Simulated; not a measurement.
The cost of calculations on C3H8BN

C3H8BN has 13 atoms, and is taken here as neutral and with spin multiplicity 1. A run at the CCSD(T)/def2-TZVPP level (267 basis functions) finished in 2.3 min, on 4 threads of an Arm Neoverse V2. Every run below took under five minutes.

Neighbour distances include: C–N 1.14 Å, B–N 1.55 Å, C–C 1.44 Å, B–C 1.61 Å. The geometry need not be a minimum. Single points, computed with an electronic-structure code. Each one ran with 4 threads of an Arm Neoverse V2.

Method     Basis                       Energy (hartree)  Correlation energy (hartree)  HOMO–LUMO gap (eV)  Wall time  Notes
LDA        def2-TZVPP (267 functions)  −196.92648        –                             –                   1.0 s
PBE-D4     def2-TZVPP (267 functions)  −198.52363        –                             –                   1.6 s
B97M-V     def2-TZVPP (267 functions)  −198.79728        –                             –                   6.5 s
r²SCAN-D4  def2-TZVPP (267 functions)  −198.66896        –                             –                   3.1 s
HF         STO-3G (33 functions)       −194.96174        –                             –                   0.10 s
B3LYP-D4   def2-TZVPP (267 functions)  −198.82061        –                             –                   2.0 s
PBE0-D4    def2-TZVPP (267 functions)  −198.54643        –                             6.89                1.9 s
ωB97M-V    def2-TZVPP (267 functions)  −198.68668        –                             –                   6.5 s
B2PLYP     def2-TZVPP (267 functions)  −198.61104        –                             –                   4.2 s      5 frozen orbitals
MP2        def2-QZVPP (525 functions)  −198.33391        −0.87645                      –                   21 s       5 frozen orbitals
RPA@PBE    def2-TZVPP (267 functions)  −198.76963        −1.37425                      –                   4.6 s      5 frozen orbitals
CCSD(T)    def2-TZVPP (267 functions)  −198.35147        −0.90308                      –                   2.3 min    5 frozen orbitals

With matching settings and hardware, B2PLYP/def2-TZVPP took about 2.6 times as long as PBE-D4/def2-TZVPP, RPA@PBE/def2-TZVPP about 2.8 times and CCSD(T)/def2-TZVPP about 84 times. No ratio to PBE-D4/def2-TZVPP is drawn for MP2/def2-QZVPP, since the runs differ in settings.

The CCSD(T)/def2-TZVPP run was launched with:
    dft run in.yaml --threads 4 --pin off --events-out ev --progress --plain --max-ram 9574MiB

Times are wall-clock times, each measured once on a shared host, where other jobs can slow it. The program was a development build of December 2026, and later builds may differ in speed. Unless noted, its times include a search for a lower state from other starts. Results belong to these settings; their convergence is not shown here.
